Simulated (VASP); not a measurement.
# The cost of calculations on Sr2O2

The system is a slab of composition Sr2O2. A run at the r²SCAN level (4 atoms, 4×4×1 k mesh) finished in 5.2 min in VASP, with 1 MPI rank on an AMD EPYC (Zen 5).

Cell: 4 atoms, edges of 3.629, 3.629 and 19.566 Å, angles of 90°. Single point with forces and stress, computed with VASP 6.6.1. Settings: plane waves to 520 eV with PAW (O, Sr_sv); a 4×4×1 k mesh; no spin polarisation. PBE-D3(BJ) took 67 s with 1 MPI rank on an Intel Xeon Platinum 8259CL (Cascade Lake). Result: gap 2.32 eV, largest force 0.511 eV/Å.

The forces show that the atoms are well away from equilibrium.

Another structure of this composition: 4 atoms, edges of 3.629, 3.629 and 12.445 Å, angles of 90°, 90° and 60°. Single point with forces and stress, computed with VASP 6.6.1. Settings: plane waves to 580 eV with PAW (O, Sr_sv); a 4×4×1 k mesh; no spin polarisation. r²SCAN took 5.2 min with 1 MPI rank on an AMD EPYC (Zen 5). Result: no gap, largest force 3.395 eV/Å.

The forces show that the atoms are well away from equilibrium. The time of r²SCAN includes a first step with PBE, which took 68 s.

Each step of the r²SCAN run was launched with `mpirun -np 1 vasp_std > vasp.out`.

Each time is the wall time of a single run on a host shared with other jobs, which makes it rough. Gaps lie between the cell's highest filled and lowest empty level on the k mesh. The 4×4×1 mesh is coarse, and a denser one would cost more. The results hold for the settings shown, and need not be converged.
